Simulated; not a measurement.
# How long does CCSD(T) take for C2H4BFSe?

C2H4BFSe (SMILES C=C([SeH])BF) has 9 atoms, and is taken here as neutral and with spin multiplicity 1. A run at the CCSD(T)/def2-TZVPP level (228 basis functions) needed 2.9 min, on 4 threads of an Arm Neoverse V1. Every run below took under five minutes.

Neighbour distances include: C–Se 1.90 Å, B–F 1.32 Å, C–C 1.34 Å, B–C 1.54 Å. Single points, run with an electronic-structure code. Each one ran with 4 threads of an Arm Neoverse V1.

| Method | Basis | Energy (hartree) | Correlation energy (hartree) | HOMO–LUMO gap (eV) | Dipole (D) | Wall time | Notes |
| --- | --- | --- | --- | --- | --- | --- | --- |
| LDA | def2-TZVPP (228 functions) | −2599.90409 | – | 2.71 | – | 1.3 s |  |
| BLYP-D4 | def2-TZVPP (228 functions) | −2604.97495 | – | 2.80 | – | 2.3 s |  |
| B97M-V | def2-TZVPP (228 functions) | −2604.51826 | – | 3.29 | – | 9.0 s |  |
| r²SCAN-D4 | def2-TZVPP (228 functions) | −2604.86133 | – | 3.22 | 1.09 | 5.0 s | also forces |
| HF | aug-cc-pVTZ (335 functions) | −2602.18624 | – | – | 1.68 | 52 s | also forces |
| HSE06-D4 | def2-TZVPP (228 functions) | −2604.46181 | – | 4.00 | – | 3.1 s |  |
| LC-ωPBE | def2-TZVPP (228 functions) | −2604.51013 | – | 9.58 | – | 2.7 s |  |
| PBE0-D4 | def2-TZVPP (228 functions) | −2604.46949 | – | 4.77 | – | 3.0 s |  |
| PBE-QIDH | def2-TZVPP (228 functions) | −2604.11800 | – | – | – | 6.5 s | 13 frozen orbitals |
| MP2 | def2-QZVPP (437 functions) | −2603.49686 | −1.29237 | – | – | 27 s | 13 frozen orbitals |
| RPA@PBE | def2-TZVPP (228 functions) | −2603.56831 | −1.48316 | – | – | 7.5 s | 13 frozen orbitals |
| CCSD(T) | def2-TZVPP (228 functions) | −2603.15342 | −1.00530 | – | – | 2.9 min | 13 frozen orbitals |

On like hardware and at like settings, PBE-QIDH/def2-TZVPP took about 5.0 times as long as LDA/def2-TZVPP, RPA@PBE/def2-TZVPP about 5.7 times and CCSD(T)/def2-TZVPP about 130 times. No ratio to LDA/def2-TZVPP is drawn for r²SCAN-D4/def2-TZVPP or MP2/def2-QZVPP, since the runs differ in settings.

Neighbour distances at the start include: C–Se 1.92 Å, B–F 1.34 Å, C–C 1.36 Å, B–C 1.55 Å. Geometry optimisations, run with an electronic-structure code.

| Method | Basis | Energy (hartree) | Dipole (D) | Wall time | Hardware |
| --- | --- | --- | --- | --- | --- |
| r²SCAN-D4 | def2-SVP (108 functions) | −2604.33339 | 0.89 | 55 s | 1 thread, Arm Neoverse V1 |
| PBE0-D4 | def2-TZVP (196 functions) | −2604.46811 | 1.19 | 28 s | 4 threads, Arm Neoverse V1 |

No ratio is drawn from the two times, since the runs differ in hardware and settings.

The CCSD(T)/def2-TZVPP run was launched with `dft run in.yaml --threads 4 --pin off --events-out ev --progress --plain --max-ram 10444MiB`.

Times are wall-clock times, each measured once on a host shared with other jobs, which makes it rough. The program was a development build of December 2026, and later builds may differ in speed. Unless noted, its times include a search for a lower state from other starts. The results hold for the settings shown, and need not be converged.
